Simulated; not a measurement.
# How long does r²SCAN take for TiV3O8?

The system is a crystal of composition TiV3O8. A run at the r²SCAN level (12 atoms, 8×8×8 k mesh) took 17 min, on 1 thread of an Intel Xeon at 2.7 GHz.

Cell: 12 atoms, space group Cmmm, edges of 4.598, 4.598 and 5.749 Å, angles of 90°, 90° and 90.3°, 10.13 Å³ per atom. Single points with forces, stress and populations, computed with an electronic-structure code. Settings: spin-polarised. Hardware for each run: 1 thread of an Intel Xeon at 2.7 GHz.
- PBE (plane waves to 420 eV with PAW; 6×6×4 mesh): 74 s; no gap, pressure 0.1 GPa, largest force 0.017 eV/Å, net moment 3.00 μB
- PBEsol (plane waves to 420 eV with PAW; 8×8×8 mesh; also bands on a path, DOS and fields on a grid): 7.8 min; no gap, pressure −7.6 GPa, largest force 0.108 eV/Å, net moment 3.00 μB
- r²SCAN (plane waves to 500 eV with PAW; 8×8×8 mesh; also bands on a path and DOS): 17 min; no gap, pressure −5.4 GPa, largest force 0.087 eV/Å, net moment 3.00 μB

No ratio to PBE is drawn for r²SCAN, since the runs differ in settings.

The r²SCAN run was launched with `dft run input.yaml --threads 1 --pin off --max-ram 2560MiB --backend cpu --events-out ev --progress --plain --runs-dir out`.

Each time is the wall time of a single run on a shared host, where other jobs can slow it. The times of the program are those of a development build of December 2026. With spin, its times can include a search for a lower state. Some runs may not have reached the lowest state. The results hold for the settings shown, and need not be converged.
